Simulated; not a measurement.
# Timings for CH6GeOSn: PBE, CCSD(T) and more

CH6GeOSn (SMILES [SnH3][CH]1[O][GeH2]1) has 10 atoms, and is taken here as neutral and with spin multiplicity 1. A run at the CCSD(T)/def2-TZVPP level (244 basis functions) needed 2.4 min, on 4 threads of an Intel Xeon Platinum 8488C (Sapphire Rapids). Every run below took under five minutes.

Neighbour distances include: Sn–C 2.15 Å, Ge–O 1.83 Å, Ge–C 1.90 Å, C–O 1.44 Å. Single points, computed with an electronic-structure code. Settings: core potential. Each run used 4 threads of an Intel Xeon Platinum 8488C (Sapphire Rapids).

| Method | Basis | Energy (hartree) | Correlation energy (hartree) | HOMO–LUMO gap (eV) | Dipole (D) | Wall time | Notes |
| --- | --- | --- | --- | --- | --- | --- | --- |
| PBE-D4 | def2-TZVPP (244 functions) | −2407.76110 | – | 4.07 | 1.99 | 1.8 s | also forces |
| r²SCAN-D4 | def2-TZVPP (244 functions) | −2408.22179 | – | 4.49 | 2.03 | 3.1 s | also forces |
| B3LYP-D4 | def2-TZVPP (244 functions) | −2408.34469 | – | 5.63 | 2.19 | 3.9 s | also forces |
| PBE0-D4 | def2-TZVPP (244 functions) | −2407.82676 | – | 6.09 | – | 2.5 s |  |
| ωB97X-V | def2-TZVPP (244 functions) | −2407.96375 | – | 10.27 | – | 6.0 s |  |
| B2PLYP | def2-TZVPP (244 functions) | −2407.54024 | – | – | – | 4.6 s | 15 frozen orbitals |
| MP2 | def2-QZVPP (465 functions) | −2406.45441 | −1.51062 | – | – | 18 s | 15 frozen orbitals |
| CCSD(T) | def2-TZVPP (244 functions) | −2405.95551 | −1.06133 | – | – | 2.4 min | 15 frozen orbitals |

With matching settings and hardware, r²SCAN-D4/def2-TZVPP took about 1.7 times as long as PBE-D4/def2-TZVPP, and B3LYP-D4/def2-TZVPP about 2.1 times. No ratio to PBE-D4/def2-TZVPP is drawn for the other higher levels, since the runs differ in settings.

The CCSD(T)/def2-TZVPP run was launched with `dft run in.yaml --threads 4 --pin off --events-out ev --progress --plain --max-ram 10444MiB`.

Each time is the wall time of a single run on a host shared with other jobs, which makes it rough. The program was a development build of December 2026, and later builds may differ in speed. Unless noted, its times include a search for a lower state from other starts. The results hold for the settings shown, and need not be converged.
